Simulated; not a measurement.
# What PBE0 and MP2 cost for SiNH2OF2

SiNH2OF2 (SMILES F[Si]1(F)N[OH+]1) has 7 atoms, and is taken here with a charge of +1 and with spin multiplicity 1. A run at the MP2/def2-TZVPP level (194 basis functions) finished in 8.7 s, on 1 thread of an Intel Xeon Platinum 8259CL (Cascade Lake). Every run below took under a minute.

Neighbour distances include: Si–F 1.56 Å, Si–O 1.77 Å, Si–N 1.72 Å, N–O 1.62 Å. Single points, run with an electronic-structure code. Each run used 1 thread of an Intel Xeon Platinum 8259CL (Cascade Lake).

| Method | Basis | Energy (hartree) | Correlation energy (hartree) | HOMO–LUMO gap (eV) | Wall time | Notes |
| --- | --- | --- | --- | --- | --- | --- |
| PBE0 | def2-TZVPD (218 functions) | −619.83407 | – | 7.58 | 16 s | also forces |
| MP2 | def2-TZVPP (194 functions) | −619.27796 | −1.03959 | – | 8.7 s | 9 frozen orbitals |
| CCSD(T) | def2-SVP (84 functions) | −618.53041 | −0.84531 | – | 7.5 s | 9 frozen orbitals |

No ratio to PBE0/def2-TZVPD is drawn for MP2/def2-TZVPP or CCSD(T)/def2-SVP, since the runs differ in settings.

The MP2/def2-TZVPP run was launched with `dft run input.yaml --threads 1 --pin off --max-ram 2610MiB --events-out events.jsonl --progress --plain --runs-dir runs`.

Each time is the wall time of a single run on a shared host, where other jobs can slow it. The program was a development build of December 2026, and later builds may differ in speed. Unless noted, its times include a search for a lower state from other starts. Results belong to these settings; their convergence is not shown here.
